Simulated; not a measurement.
# The cost of calculations on GaSnSiH2F

GaSnSiH2F has 6 atoms, and is taken here as neutral and with spin multiplicity 1. A run at the CCSD(T)/def2-SVP level (100 basis functions) finished in 11 s, on 1 thread of an Intel Xeon 6975P-C (Granite Rapids).

Neighbour distances include: Ga–Sn 2.61 Å, Sn–Si 2.50 Å, Ga–Si 2.91 Å, Si–F 1.68 Å. Single points, run with an electronic-structure code. Settings: core potential. Hardware for each run: 1 thread of an Intel Xeon 6975P-C (Granite Rapids).

| Method | Basis | Energy (hartree) | Correlation energy (hartree) | HOMO–LUMO gap (eV) | Dipole (D) | Wall time | Notes |
| --- | --- | --- | --- | --- | --- | --- | --- |
| PBE0 | def2-TZVPD (211 functions) | −2529.32529 | – | 3.39 | 1.20 | 10 s | also forces |
| MP2 | def2-TZVPP (199 functions) | −2527.12079 | −0.90889 | – | – | 8.7 s | 19 frozen orbitals |
| CCSD(T) | def2-SVP (100 functions) | −2526.35199 | −0.62987 | – | – | 11 s | 19 frozen orbitals |

No ratio to PBE0/def2-TZVPD is drawn for MP2/def2-TZVPP or CCSD(T)/def2-SVP, since the runs differ in settings.

The CCSD(T)/def2-SVP run was launched with `dft run input.yaml --threads 1 --pin off --max-ram 2610MiB --events-out events.jsonl --progress --plain --runs-dir runs`.

Times are wall-clock times, each measured once on a shared host, where other jobs can slow it. The times of the program are those of a development build of December 2026. Unless noted, its times include a search for a lower state from other starts. Results belong to these settings; their convergence is not shown here.
